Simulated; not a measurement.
# B64N64O at 2 levels of theory: results, times and hardware

The system is a supercell of composition B64N64O with a charge of −2 per cell. A run at the HSE06 level (129 atoms, 1×1×1 shifted k mesh) needed 28 s, on one NVIDIA H100 GPU and 4 threads of an AMD EPYC 7R13 (Zen 3).

Cell: 129 atoms, edges of 9.953, 9.953 and 12.991 Å, angles of 90°, 90° and 120°, 8.64 Å³ per atom. Single points with forces, run with an electronic-structure code. Settings: a 1×1×1 shifted k mesh; no spin polarisation. Each run used one NVIDIA H100 GPU and 4 threads of an AMD EPYC 7R13 (Zen 3).
- r²SCAN (plane waves to 500 eV with PAW (an earlier set)): 6.4 s; gap 3.08 eV, largest force 0.164 eV/Å
- HSE06 (plane waves to 420 eV with PAW (an earlier set)): 28 s; gap 3.98 eV, largest force 0.227 eV/Å

No cost ratio is given, since the runs differ in settings.

Times are wall-clock times, each measured once on a host shared with other jobs, which makes it rough. Other jobs may have used the GPU too. The program was a development build of December 2026, and later builds may differ in speed. Gaps lie between the cell's highest filled and lowest empty level on the k mesh. The 1×1×1 mesh is coarse, and a denser one would cost more. Results belong to these settings; their convergence is not shown here.
